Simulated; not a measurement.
The cost of calculations on Si2Se

Si2Se has 3 atoms, and is taken here with a charge of −1 and with spin multiplicity 2. A run at the CCSD(T)/def2-TZVPD level (143 basis functions) took 35 s, on 4 threads of an Arm Neoverse V2, building on an earlier run. Every run below took under a minute.

Neighbour distances: Si–Se 2.30 Å, Si–Si 2.42 Å. Single points, computed with an electronic-structure code. Settings: def2-TZVPD (143 functions); unrestricted. Each one ran with 4 threads of an Arm Neoverse V2.

Method     Energy (hartree)  Correlation energy (hartree)  Wall time  Notes
PBE-D4     −2979.95693       –                             1.8 s      no search from other starts; started from an earlier run
r²SCAN-D4  −2980.53366       –                             4.1 s      no search from other starts; started from an earlier run
PBE0-D4    −2980.07607       –                             3.5 s
CCSD(T)    −2978.26055       −0.52672                      35 s       19 frozen orbitals; no search from other starts; started from an earlier run

No ratio to PBE-D4 is drawn for r²SCAN-D4, PBE0-D4 or CCSD(T), because of different settings or a start from an earlier run. The highest filled level lies above zero in at least one run, where the extra charge is then held only by the finite basis. The T1 diagnostic reaches 0.045, so coupled cluster is less dependable here than usual.

The CCSD(T) run was launched with:
    dft run in.yaml --threads 4 --pin off --events-out ev --progress --plain --max-ram 3916MiB

Each time is the wall time of a single run on a shared host, where other jobs can slow it. The program was a development build of December 2026, and later builds may differ in speed. Unless noted, its times include a search for a lower state from other starts. The results hold for the settings shown, and need not be converged.
